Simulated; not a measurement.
# Timings for Ge2Te3: PBE, RPA@PBE and more

Ge2Te3 has 5 atoms, and is taken here with a charge of −1 and with spin multiplicity 2. A run at the RPA@PBE/def2-TZVPD level (285 basis functions) took 39 s, on 4 threads of an Arm Neoverse V1, building on an earlier run. Every run below took under five minutes.

Neighbour distances: Te–Te 3.44 Å, Ge–Te 2.58 to 2.82 Å. Single points, run with an electronic-structure code. Settings: def2-TZVPD (285 functions); unrestricted; no search from other starts; core potential; started from an earlier run. Hardware for each run: 4 threads of an Arm Neoverse V1.

| Method | Energy (hartree) | Correlation energy (hartree) | Wall time | Notes |
| --- | --- | --- | --- | --- |
| PBE-D4 | −4957.70489 | – | 14 s | also forces |
| revPBE-D4 | −4958.16818 | – | 14 s |  |
| r²SCAN-D4 | −4958.62297 | – | 27 s |  |
| PBE0-D4 | −4957.84553 | – | 32 s |  |
| PBE-QIDH | −4956.67667 | – | 59 s | 30 frozen orbitals |
| MP2 | −4953.79996 | −1.85963 | 47 s | 30 frozen orbitals |
| RPA@PBE | −4954.28101 | −2.44317 | 39 s | 30 frozen orbitals |

No ratio to PBE-D4 is drawn for the higher levels, since the runs differ in settings.

The RPA@PBE run was launched with `dft run in.yaml --threads 4 --pin off --events-out ev --progress --plain --max-ram 4787MiB`.

Times are wall-clock times, each measured once on a shared host, where other jobs can slow it. The program was a development build of December 2026, and later builds may differ in speed. The results hold for the settings shown, and need not be converged.
